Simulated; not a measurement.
# GaPNH at 13 levels of theory: results, times and hardware

GaPNH has 4 atoms, and is taken here as neutral and with spin multiplicity 3, which need not be its ground state. A run at the CCSDT(Q)/cc-pVDZ level (64 basis functions) took 5.6 min, on 1 thread of an Arm Neoverse V1. Every run below took under ten minutes.

Neighbour distances: Ga–P 2.22 Å, Ga–N 1.72 Å, N–H 1.02 Å. Single points, computed with an electronic-structure code. Settings: cc-pVDZ (64 functions); unrestricted. Hardware for each run: 1 thread of an Arm Neoverse V1.

| Method | Energy (hartree) | Correlation energy (hartree) | Wall time | Notes |
| --- | --- | --- | --- | --- |
| BLYP | −2321.50502 | – | 7.0 s |  |
| PBE | −2320.93406 | – | 6.5 s |  |
| r²SCAN | −2321.37506 | – | 18 s |  |
| HF | −2318.91650 | – | 15 s |  |
| B3LYP | −2321.50405 | – | 6.5 s |  |
| PBE0 | −2320.99187 | – | 7.0 s |  |
| ωB97M-V | −2321.28658 | – | 31 s |  |
| B2PLYP | −2320.83508 | – | 10 s | 20 frozen orbitals |
| MP2 | −2319.19245 | −0.27595 | 21 s | 20 frozen orbitals |
| RPA@PBE | −2319.39101 | −0.54044 | 10 s | 20 frozen orbitals |
| CCSD | −2319.24374 | −0.32723 | 74 s | 20 frozen orbitals |
| CCSD(T) | −2319.25851 | −0.34201 | 72 s | 20 frozen orbitals |
| CCSDT(Q) | −2319.26496 | −0.34845 | 5.6 min | 20 frozen orbitals |

No ratio to PBE is drawn for the higher levels, because of searches for a lower state. ⟨S²⟩ of the unrestricted determinant reaches 2.40, against 2.00 for a pure spin state. CCSDT(Q) lies 6.45 millihartree below CCSD(T). The T1 diagnostic reaches 0.092, so coupled cluster is less dependable here than usual.

The CCSDT(Q) run was launched with `dft run in.yaml --threads 1 --pin off --events-out ev --progress --plain --max-ram 2393MiB`.

Each time is the wall time of a single run on a host shared with other jobs, which makes it rough. The program was a development build of December 2026, and later builds may differ in speed. Unless noted, its times include a search for a lower state from other starts. Results belong to these settings; their convergence is not shown here.
